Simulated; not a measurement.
# How long does HSE06 take for B36N36?

The system is a slab of composition B36N36. A run at the HSE06 level (72 atoms, 1×1×1 k mesh) finished in 11 min, on 7 threads of an Arm Neoverse V2.

Cell: 72 atoms, edges of 15.022, 15.022 and 15.000 Å, angles of 90°, 90° and 120°. Single points with forces, populations and analysis of states, computed with an electronic-structure code. Settings: a 1×1×1 k mesh; no spin polarisation. Each run used 7 threads of an Arm Neoverse V2.

| Method | Basis | Gap (eV) | Wall time |
| --- | --- | --- | --- |
| r²SCAN | PAW, 500 eV | 5.26 | 42 s |
| HSE06 | PAW, 420 eV | 5.66 | 11 min |

No ratio is drawn from the two times, since the runs differ in settings.

Times are wall-clock times, each measured once on a shared host, where other jobs can slow it. The program was a development build of December 2026, and later builds may differ in speed. Gaps lie between the cell's highest filled and lowest empty level on the k mesh. The results hold for the settings shown, and need not be converged.
